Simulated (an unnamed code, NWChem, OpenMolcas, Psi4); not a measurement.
# Timings for CHClFNSi: PBE, CCSD(T) and more

CHClFNSi has 6 atoms, and is taken here with a charge of +1 and with spin multiplicity 2. A run at the CCSD(T)/def2-SVP level (83 basis functions) needed 21 s in the unnamed code, on 1 thread of an Arm Neoverse V1.

Neighbour distances include: Si–Cl 1.98 Å, Si–N 1.78 Å, Si–C 1.98 Å, C–F 1.26 Å. Single points, run with the unnamed code. Settings: def2-SVP (83 functions); unrestricted. Hardware for each run: 1 thread of an Arm Neoverse V1.

| Method | Energy (hartree) | Correlation energy (hartree) | Wall time | Notes |
| --- | --- | --- | --- | --- |
| PBE | −941.73627 | – | 3.3 s |  |
| SVWN5 | −938.22224 | – | 1.6 s |  |
| r²SCAN | −942.11818 | – | 8.7 s |  |
| HF | −940.05121 | – | 2.0 s |  |
| B3LYP | −942.28986 | – | 4.8 s |  |
| PBE0-D4 | −941.79331 | – | 4.8 s |  |
| ωB97M-V | −942.17221 | – | 21 s |  |
| B2PLYP | −941.82662 | – | 6.0 s | 13 frozen orbitals |
| MP2 | −940.71743 | −0.66622 | 2.7 s | 13 frozen orbitals |
| RPA@PBE | −941.04431 | −1.05196 | 5.7 s | 13 frozen orbitals |
| CCSD(T) | −940.77170 | −0.72050 | 21 s | 13 frozen orbitals |

No ratio to PBE is drawn for the higher levels, because of different settings or searches for a lower state. MP2 gives 92 % of the correlation energy of CCSD(T).

Another geometry was used too. Neighbour distances include: Si–Cl 2.02 Å, Si–N 1.77 Å, Si–C 1.76 Å, C–F 1.31 Å. Single points, run with Psi4 1.11. Settings: 6-31G* (80 functions); unrestricted.

| Method | Energy (hartree) | Correlation energy (hartree) | Hardware | Notes |
| --- | --- | --- | --- | --- |
| PBE | −942.05121 | – | 1 thread, Intel Xeon Platinum 8259CL (Cascade Lake) |  |
| r²SCAN | −942.43657 | – | 1 thread, Intel Xeon Platinum 8259CL (Cascade Lake) |  |
| HF | −940.38299 | – | 1 thread, Intel Xeon Platinum 8259CL (Cascade Lake) | also forces |
| B3LYP | −942.60495 | – | 1 thread, Intel Xeon Platinum 8259CL (Cascade Lake) |  |
| DSD-PBEP86 | −941.58460 | – | 1 thread, Intel Xeon 6975P-C (Granite Rapids) | 13 frozen orbitals; density fitting for correlation |
| MP2 | −941.00627 | −0.62328 | 1 thread, Intel Xeon Platinum 8259CL (Cascade Lake) | 13 frozen orbitals |
| MP3 | −941.02606 | −0.64307 | 1 thread, Intel Xeon 6975P-C (Granite Rapids) | 13 frozen orbitals |
| CCSD(T) | −941.06734 | −0.68435 | 1 thread, Intel Xeon Platinum 8259CL (Cascade Lake) | 13 frozen orbitals |

MP2 gives 91 % of the correlation energy of CCSD(T).

The geometry is the same as just above. Single points, run with OpenMolcas 26.06. Settings: 6-31G* (80 functions). Hardware for each run: 1 thread of an AMD EPYC 7R43 (Zen 3).

| Method | Energy (hartree) | Notes |
| --- | --- | --- |
| PBE | −942.05121 | unrestricted |
| r²SCAN | −942.43666 | unrestricted |
| HF | −940.38299 | unrestricted |
| B3LYP | −942.60494 | unrestricted |
| CCSD(T) | −941.06753 | 13 frozen orbitals; restricted open-shell |

The geometry is the same as just above. Single points, computed with NWChem 7.3.0. Settings: 6-31G* (80 functions); unrestricted. Each run used 1 thread of an Intel Xeon at 2.3 GHz.

| Method | Energy (hartree) | Correlation energy (hartree) | Notes |
| --- | --- | --- | --- |
| PBE | −942.05121 | – |  |
| HF | −940.38299 | – |  |
| B3LYP | −942.60494 | – |  |
| MP2 | −941.00627 | −0.62328 | 13 frozen orbitals |

The CCSD(T)/def2-SVP run was launched with `dft run in.yaml --threads 1 --pin off --max-ram 3480MiB --events-out events.jsonl --progress --plain --runs-dir runs`.

Each time is the wall time of a single run on a shared host, where other jobs can slow it. The unnamed code was a development build of December 2026, and later builds may differ in speed. Unless noted, its times include a search for a lower state from other starts. Results belong to these settings; their convergence is not shown here.
